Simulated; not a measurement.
# TiIn15P16: results and run times by method

The system is a supercell of composition TiIn15P16 with a charge of +1 per cell. A run at the HSE06 level (32 atoms, 1×1×1 shifted k mesh) took 62 s, on 8 threads of an Intel Xeon Platinum 8488C (Sapphire Rapids), building on an earlier run. Every run below took under five minutes.

Cell: 32 atoms, edges of 10.233 Å, angles of 109.5°, 25.78 Å³ per atom. Single points with forces, computed with an electronic-structure code. Settings: a 1×1×1 shifted k mesh; no spin polarisation. Each one ran with 8 threads of an Intel Xeon Platinum 8488C (Sapphire Rapids).
- PBE (plane waves to 550 eV with PAW (an earlier set)): 8.5 s; gap 1.32 eV, largest force 0.007 eV/Å
- r²SCAN (plane waves to 500 eV with PAW (an earlier set)): 7.2 s; gap 1.56 eV, largest force 0.099 eV/Å
- HSE06 (plane waves to 420 eV with PAW (an earlier set); started from an earlier run; also populations and analysis of states): 62 s; largest force 0.073 eV/Å

No ratio to PBE is drawn for r²SCAN or HSE06, since the runs differ in settings. At one k point in this cell, the results of HSE06 may be off.

The HSE06 run was launched with `dft run input.yaml --threads 8 --pin off --max-ram 19783MiB --backend cpu --events-out ev --progress --plain --runs-dir out`.

Times are wall-clock times, each measured once on a host shared with other jobs, which makes it rough. The times of the program are those of a development build of December 2026. Gaps lie between the cell's highest filled and lowest empty level on the k mesh. The 1×1×1 mesh is coarse, and a denser one would cost more. The results hold for the settings shown, and need not be converged.
